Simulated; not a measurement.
# Timings for ZrBrCl3: MP2 and CCSD(T)

ZrBrCl3 has 5 atoms, and is taken here as neutral and with spin multiplicity 3, which need not be its ground state. A run at the CCSD(T)/def2-SVP level (117 basis functions) finished in 1.8 min, on 2 threads of an Arm Neoverse V2.

Neighbour distances: Zr–Br 2.68 Å, Zr–Cl 2.34 to 2.52 Å, Br–Cl 2.74 Å. Single points, run with an electronic-structure code. Settings: unrestricted; core potential. Each one ran with 2 threads of an Arm Neoverse V2.

| Method | Basis | Energy (hartree) | Correlation energy (hartree) | Wall time | Notes |
| --- | --- | --- | --- | --- | --- |
| MP2 | def2-TZVPP (230 functions) | −3998.86091 | −1.14688 | 57 s | 24 frozen orbitals |
| CCSD(T) | def2-SVP (117 functions) | −3997.81101 | −0.89299 | 1.8 min | 24 frozen orbitals |

No ratio is drawn from the two times, since the runs differ in settings.

The CCSD(T)/def2-SVP run was launched with `dft run input.yaml --threads 2 --pin off --max-ram 5220MiB --events-out events.jsonl --progress --plain --runs-dir runs`.

Each time is the wall time of a single run on a host shared with other jobs, which makes it rough. The times of the program are those of a development build of December 2026. Unless noted, its times include a search for a lower state from other starts. The results hold for the settings shown, and need not be converged.
